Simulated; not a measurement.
# CHBrCuF: results and run times by method

CHBrCuF (SMILES F[CH+][Cu-][Br]) has 5 atoms, and is taken here as neutral and with spin multiplicity 1. A run at the CCSD(T)/def2-TZVP level (161 basis functions) needed 2.2 min, on 2 threads of an Arm Neoverse V1. Every run below took under five minutes.

Neighbour distances: Cu–Br 2.21 Å, Cu–C 1.82 Å, C–F 1.31 Å, C–H 1.11 Å. Single points, run with an electronic-structure code. Hardware for each run: 2 threads of an Arm Neoverse V1.
- PBE0 (def2-TZVPD, 191 functions; also forces): 7.8 s; energy −4352.59044 hartree, HOMO–LUMO gap 3.12 eV, dipole 5.65 D
- CCSD(T) (def2-TZVP, 161 functions; 16 frozen orbitals): 2.2 min; energy −4350.59793 hartree, correlation energy −1.33911 hartree

No cost ratio is given, since the runs differ in settings.

Another geometry was used too. Neighbour distances: Cu–Br 2.18 Å, Cu–C 1.85 Å, C–F 1.32 Å, C–H 1.10 Å. Single point, run with an electronic-structure code. Settings: def2-SVP (96 functions); no search from other starts. r²SCAN-D4 took 1.7 s on 2 threads of an Arm Neoverse V1. Result: energy −4352.47588 hartree.

The CCSD(T)/def2-TZVP run was launched with `dft run input.yaml --threads 2 --pin off --max-ram 4350MiB --events-out events.jsonl --progress --plain --runs-dir runs`.

Times are wall-clock times, each measured once on a shared host, where other jobs can slow it. The program was a development build of December 2026, and later builds may differ in speed. Unless noted, its times include a search for a lower state from other starts. The results hold for the settings shown, and need not be converged.
